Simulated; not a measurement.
# FeZn15Sn16P32 at 2 levels of theory: results, times and hardware

The system is a supercell of composition FeZn15Sn16P32 with a charge of +1 per cell. A run at the HSE06 level (64 atoms, 1×1×1 shifted k mesh) needed 67 s, on one NVIDIA GB200 GPU and 8 threads of an Arm Neoverse V2. Every run below took under five minutes.

Cell: 64 atoms, edges of 11.244, 11.244 and 11.281 Å, angles of 90°, 22.28 Å³ per atom. Single points with forces, populations and analysis of states, computed with an electronic-structure code. Settings: a 1×1×1 shifted k mesh; spin-polarised; symmetry off. Each run used one NVIDIA GB200 GPU and 8 threads of an Arm Neoverse V2.

| Method | Basis | Gap (eV) | Largest force (eV/Å) | Net moment (μB) | Wall time |
| --- | --- | --- | --- | --- | --- |
| r²SCAN | PAW, 500 eV | 0.62 | 0.604 | 1.00 | 22 s |
| HSE06 | PAW, 420 eV | – | 1.284 | – | 67 s |

No cost ratio is given, since the runs differ in settings. At one k point in this cell, the results of HSE06 may be off. The forces show that the atoms are well away from equilibrium.

The HSE06 run was launched with `dft run in.yaml --threads 8 --pin off --max-ram 118750MiB --runs-dir r --events-out ev --progress --plain --backend cuda --devices 0, --max-vram 170GiB`.

Times are wall-clock times, each measured once on a shared host, where other jobs can slow it. Other jobs may have used the GPU too. The times of the program are those of a development build of December 2026. With spin, its times can include a search for a lower state. Gaps lie between the cell's highest filled and lowest empty level on the k mesh. Results belong to these settings; their convergence is not shown here.
